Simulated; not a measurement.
# What PBE and CCSD(T) cost for K2Na2

K2Na2 has 4 atoms, and is taken here as neutral and with spin multiplicity 3, which need not be its ground state. A run at the CCSD(T)/def2-TZVPP level (130 basis functions) finished in 70 s, on 4 threads of an Arm Neoverse V2, building on an earlier run. Every run below took under five minutes.

Neighbour distances: K–K 4.31 Å, K–Na 3.81 to 3.87 Å, Na–Na 3.39 Å. Single points, computed with an electronic-structure code. Settings: unrestricted; no search from other starts. Each one ran with 4 threads of an Arm Neoverse V2.

| Method | Basis | Energy (hartree) | Correlation energy (hartree) | Wall time | Notes |
| --- | --- | --- | --- | --- | --- |
| LDA | def2-TZVP (130 functions) | −1519.26384 | – | 1.2 s | started from an earlier run |
| PBE | def2-TZVP (130 functions) | −1523.76005 | – | 2.8 s | started from an earlier run |
| r²SCAN | def2-TZVP (130 functions) | −1524.28270 | – | 7.0 s | started from an earlier run |
| HF | STO-3G (44 functions) | −1505.63659 | – | 0.20 s |  |
| BHLYP | def2-TZVP (130 functions) | −1524.41612 | – | 7.0 s | started from an earlier run |
| PBE0 | def2-TZVP (130 functions) | −1523.88135 | – | 4.4 s | started from an earlier run |
| r²SCANh | def2-TZVP (130 functions) | −1524.27865 | – | 7.0 s | started from an earlier run |
| B2PLYP | def2-TZVP (130 functions) | −1523.97857 | – | 7.5 s | 12 frozen orbitals; started from an earlier run |
| MP2 | def2-TZVP (130 functions) | −1522.68645 | −0.66561 | 2.3 s | 12 frozen orbitals; started from an earlier run |
| RPA@PBE | def2-TZVP (130 functions) | −1523.06183 | −1.06659 | 3.8 s | 12 frozen orbitals; started from an earlier run |
| CCSD(T) | def2-TZVPP (130 functions) | −1522.74823 | −0.72739 | 70 s | 12 frozen orbitals; started from an earlier run |

No ratio to PBE/def2-TZVP is drawn for the higher levels, because of different settings or a start from an earlier run. ⟨S²⟩ of the unrestricted determinant reaches 2.30, against 2.00 for a pure spin state. The T1 diagnostic reaches 0.048, so coupled cluster is less dependable here than usual.

The CCSD(T)/def2-TZVPP run was launched with `dft run in.yaml --threads 4 --pin off --events-out ev --progress --plain --max-ram 3916MiB`.

Times are wall-clock times, each measured once on a host shared with other jobs, which makes it rough. The program was a development build of December 2026, and later builds may differ in speed. Results belong to these settings; their convergence is not shown here.
